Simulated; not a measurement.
# The cost of calculations on CH2InN

CH2InN (SMILES C=[N][In]) has 5 atoms, and is taken here as neutral and with spin multiplicity 1. A run at the CCSD(T)/def2-TZVPP level (140 basis functions) needed 56 s, on 1 thread of an Intel Xeon at 2.5 GHz (Skylake/Cascade Lake).

Neighbour distances: In–N 2.13 Å, C–N 1.26 Å, C–H 1.13 Å. Single points, computed with an electronic-structure code. Settings: core potential. Hardware for each run: 1 thread of an Intel Xeon at 2.5 GHz (Skylake/Cascade Lake).

| Method | Basis | Energy (hartree) | Correlation energy (hartree) | HOMO–LUMO gap (eV) | Dipole (D) | Wall time | Notes |
| --- | --- | --- | --- | --- | --- | --- | --- |
| PBE0 | def2-TZVPD (148 functions) | −284.10080 | – | 3.84 | 0.78 | 9.0 s | also forces |
| CCSD(T) | def2-TZVPP (140 functions) | −283.37356 | −0.66199 | – | – | 56 s | 6 frozen orbitals |

No cost ratio is given, since the runs differ in settings.

Another geometry was used too. Neighbour distances: In–N 2.07 Å, C–N 1.24 Å, C–H 1.10 Å. Single point, run with an electronic-structure code. Settings: def2-SVP (64 functions); no search from other starts; core potential. r²SCAN-D4 took 2.5 s on 1 thread of an Intel Xeon at 2.5 GHz (Skylake/Cascade Lake). Result: energy −284.11446 hartree.

The CCSD(T)/def2-TZVPP run was launched with `dft run input.yaml --threads 1 --pin off --max-ram 2610MiB --events-out events.jsonl --progress --plain --runs-dir runs`.

Each time is the wall time of a single run on a host shared with other jobs, which makes it rough. The program was a development build of December 2026, and later builds may differ in speed. Unless noted, its times include a search for a lower state from other starts. Results belong to these settings; their convergence is not shown here.
